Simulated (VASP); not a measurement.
# What PBE and r²SCAN cost for Re3Cl

The system is a crystal of composition Re3Cl. A run at the r²SCAN level (4 atoms, 14×14×14 k mesh) needed 25 min in VASP, with 1 MPI rank on an Intel Xeon.

Cell: 4 atoms, space group Fm-3m, edges of 4.414 Å, angles of 60°, 15.21 Å³ per atom. Single points, computed with VASP 6.6.1. Settings: a 14×14×14 k mesh.
- PBE (plane waves to 600 eV with PAW (Cl, Re); no spin polarisation): 3.0 min with 1 MPI rank on an AMD EPYC (Zen 5); no gap, pressure −0.3 GPa
- r²SCAN (plane waves to 660 eV with PAW (Cl, Re); spin-polarised; also populations): 25 min with 1 MPI rank on an Intel Xeon; no gap, pressure −3.2 GPa

No ratio is drawn from the two times, since the runs differ in hardware and settings. The time of r²SCAN includes a first step with PBE, which took 8.2 min.

Each step of the r²SCAN run was launched with `mpirun -np 1 vasp_std > vasp.out`.

Times are wall-clock times, each measured once on a shared host, where other jobs can slow it. The results hold for the settings shown, and need not be converged.
